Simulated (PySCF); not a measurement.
# The cost of calculations on C7H7BO

C7H7BO (SMILES B1OCc2ccccc21) has 16 atoms, and is taken here as neutral and with spin multiplicity 1. An NMR calculation at the PBE0/pcSseg-1 level (188 basis functions) needed 24 s in PySCF, on 1 thread of an Arm Neoverse V1. Every run below took under a minute.

Neighbour distances include: C–O 1.42 Å, B–O 1.35 Å, C–C 1.38 to 1.50 Å, B–C 1.56 Å. NMR calculations, run with PySCF 2.14.0 (with in-house routines). Settings: density fitting. Each run used 1 thread of an Arm Neoverse V1.
- PBE (6-31G*, 140 functions): 29 s; mean C shielding 74.2 ppm, mean H shielding 25.56 ppm, HOMO–LUMO gap 4.44 eV
- PBE0 (pcSseg-1, 188 functions): 24 s; mean C shielding 55.3 ppm, mean H shielding 24.79 ppm, HOMO–LUMO gap 6.25 eV

No cost ratio is given, since the runs differ in settings.

Each time is the wall time of a single run on a host shared with other jobs, which makes it rough. Results belong to these settings; their convergence is not shown here.
